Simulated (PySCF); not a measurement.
# What B97-D and PBE0 cost for CH9AsGeSi

CH9AsGeSi (SMILES [SiH3][CH2][GeH2][AsH2]) has 13 atoms, and is taken here as neutral and with spin multiplicity 1. A TDDFT calculation at the PBE0/def2-SVPD level (192 basis functions) needed 35 s in PySCF, on 1 thread of an Intel Xeon 6975P-C (Granite Rapids). Every run below took under a minute.

Neighbour distances include: Ge–As 2.39 Å, Ge–C 1.98 Å, Si–C 1.89 Å, As–H 1.50 Å. TDDFT calculations with polarisability, run with PySCF 2.14.0 (with in-house routines). Settings: density fitting. Hardware for each run: 1 thread of an Intel Xeon 6975P-C (Granite Rapids).

| Method | Basis | Lowest singlet excitation (eV) | HOMO–LUMO gap (eV) | Wall time | Notes |
| --- | --- | --- | --- | --- | --- |
| B97-D | pcSseg-1 (168 functions) | 6.17 | 5.91 | 25 s | 3 singlets and 5 triplets; Tamm–Dancoff |
| PBE0 | def2-SVPD (192 functions) | 6.38 | 7.41 | 35 s | 6 singlets and 2 triplets |

No cost ratio is given, since the runs differ in settings.

Times are wall-clock times, each measured once on a host shared with other jobs, which makes it rough. The results hold for the settings shown, and need not be converged.
